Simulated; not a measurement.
YMo16S36: results and run times by method

The system is a supercell of composition YMo16S36 with a charge of −4 per cell. A run at the HSE06 level (53 atoms, 1×1×1 shifted k mesh) finished in 64 s, on one NVIDIA H100 GPU and 2 threads of an AMD EPYC 7R13 (Zen 3). Every run below took under five minutes.

Cell: 53 atoms, edges of 9.367, 9.367 and 12.083 Å, angles of 90°, 90° and 120°, 17.32 Å³ per atom. Single points with forces, computed with an electronic-structure code. Settings: a 1×1×1 shifted k mesh; spin-polarised; total moment held. Hardware for each run: one NVIDIA H100 GPU and 2 threads of an AMD EPYC 7R13 (Zen 3).

Method  Basis                         Gap (eV)  Largest force (eV/Å)  Net moment (μB)  Wall time
LDA     PAW (an earlier set), 420 eV  0.10      0.398                 1.00             8.3 s
PBEsol  PAW (an earlier set), 420 eV  0.13      0.229                 1.00             7.2 s
r²SCAN  PAW (an earlier set), 500 eV  0.26      0.288                 1.00             17 s
HSE06   PAW (an earlier set), 420 eV  –         0.655                 –                64 s

No ratio to LDA is drawn for r²SCAN or HSE06, because of different settings or searches for a lower state. At one k point in this cell, the results of HSE06 may be off.

Times are wall-clock times, each measured once on a host shared with other jobs, which makes it rough. Other jobs may have used the GPU too. The program was a development build of December 2026, and later builds may differ in speed. With spin, its times can include a search for a lower state. Gaps lie between the cell's highest filled and lowest empty level on the k mesh. The 1×1×1 mesh is coarse, and a denser one would cost more. Some runs may not have reached the lowest state. Results belong to these settings; their convergence is not shown here.
